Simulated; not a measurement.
# InSiNH6O at 11 levels of theory: results, times and hardware

InSiNH6O (SMILES [OH][InH][NH][SiH3]) has 10 atoms, and is taken here as neutral and with spin multiplicity 1. A run at the CCSD(T)/def2-TZVPP level (238 basis functions) finished in 1.7 min, on 4 threads of an Intel Xeon Platinum 8175M (Skylake). Every run below took under five minutes.

Neighbour distances include: In–O 1.98 Å, In–N 2.03 Å, Si–N 1.72 Å, In–H 1.69 Å. Single points, run with an electronic-structure code. Settings: core potential. Each run used 4 threads of an Intel Xeon Platinum 8175M (Skylake).

| Method | Basis | Energy (hartree) | Correlation energy (hartree) | HOMO–LUMO gap (eV) | Dipole (D) | Wall time | Notes |
| --- | --- | --- | --- | --- | --- | --- | --- |
| LDA | def2-TZVPP (238 functions) | −610.80802 | – | 4.17 | – | 1.4 s |  |
| BLYP-D4 | def2-TZVPP (238 functions) | −613.24680 | – | 4.13 | – | 2.2 s |  |
| B97M-V | def2-TZVPP (238 functions) | −613.21141 | – | 4.68 | – | 6.5 s |  |
| r²SCAN-D4 | def2-TZVPP (238 functions) | −613.29257 | – | 4.84 | 0.79 | 3.8 s | also forces |
| HSE06-D4 | def2-TZVPP (238 functions) | −613.03300 | – | 5.65 | – | 3.7 s |  |
| LC-ωPBE | def2-TZVPP (238 functions) | −613.18183 | – | 11.01 | – | 3.1 s |  |
| PBE0-D4 | def2-TZVPP (238 functions) | −613.04799 | – | 6.40 | – | 3.0 s |  |
| PBE-QIDH | def2-TZVPP (238 functions) | −612.73972 | – | – | – | 6.0 s | 11 frozen orbitals |
| MP2 | def2-QZVPP (446 functions) | −612.18617 | −1.11263 | – | – | 19 s | 11 frozen orbitals |
| RPA@PBE | def2-TZVPP (238 functions) | −612.37502 | −1.38750 | – | – | 7.0 s | 11 frozen orbitals |
| CCSD(T) | def2-TZVPP (238 functions) | −611.98953 | −0.93389 | – | – | 1.7 min | 11 frozen orbitals |

On like hardware and at like settings, PBE-QIDH/def2-TZVPP took about 4.3 times as long as LDA/def2-TZVPP, RPA@PBE/def2-TZVPP about 5.0 times and CCSD(T)/def2-TZVPP about 74 times. No ratio to LDA/def2-TZVPP is drawn for r²SCAN-D4/def2-TZVPP or MP2/def2-QZVPP, since the runs differ in settings.

The CCSD(T)/def2-TZVPP run was launched with `dft run in.yaml --threads 4 --pin off --events-out ev --progress --plain --max-ram 10444MiB`.

Each time is the wall time of a single run on a host shared with other jobs, which makes it rough. The times of the program are those of a development build of December 2026. Unless noted, its times include a search for a lower state from other starts. The results hold for the settings shown, and need not be converged.
